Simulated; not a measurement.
# EuAl2Si2: results and run times by method

The system is a crystal of composition EuAl2Si2. A run at the HSE06 level (5 atoms, 6×6×4 k mesh) needed 2.1 min, on 4 threads of an Arm Neoverse V2, building on an earlier run.

Starting cell: 5 atoms, space group P-3m1, edges of 4.199, 4.199 and 6.994 Å, angles of 90°, 90° and 120°, 21.35 Å³ per atom. Relaxations at fixed volume, computed with an electronic-structure code. Further output: populations. Settings: an 8×8×4 k mesh.

| Method | Basis | Gap (eV) | Net moment (μB) | Wall time | Hardware | Notes |
| --- | --- | --- | --- | --- | --- | --- |
| PBE+SOC | fully relativistic PAW, 420 eV | none | – | 57 s | 4 threads, Intel Xeon 6975P-C (Granite Rapids) | noncollinear spin |
| r²SCAN | PAW, 500 eV | none | 6.89 | 49 s | 4 threads, Arm Neoverse V1 | spin-polarised |

No cost ratio is given, since the runs differ in hardware and settings.

Another cell: 5 atoms, space group P-3m1, edges of 4.200, 4.200 and 7.221 Å, angles of 90°, 90° and 120°, 22.06 Å³ per atom. Single points with forces, stress and populations, computed with an electronic-structure code. Settings: plane waves to 420 eV with PAW. Hardware for each run: 4 threads of an Arm Neoverse V2.

| Method | k mesh | Gap (eV) | Pressure (GPa) | Largest force (eV/Å) | Net moment (μB) | Wall time | Notes |
| --- | --- | --- | --- | --- | --- | --- | --- |
| PBE+U | 8×8×4 | none | −3.7 | 0.210 | – | 7.0 s | U = 6 eV on Eu; no spin polarisation |
| HSE06 | 6×6×4 | none | −0.6 | 0.098 | 7.04 | 2.1 min | spin-polarised; started from an earlier run; also fields on a grid |

No cost ratio is given, since the runs differ in settings.

The HSE06 run was launched with `dft run input.yaml --threads 4 --pin off --max-ram 7168MiB --backend cpu --events-out ev --progress --plain --runs-dir out`.

Each time is the wall time of a single run on a shared host, where other jobs can slow it. The program was a development build of December 2026, and later builds may differ in speed. With spin, its times can include a search for a lower state. Results belong to these settings; their convergence is not shown here.
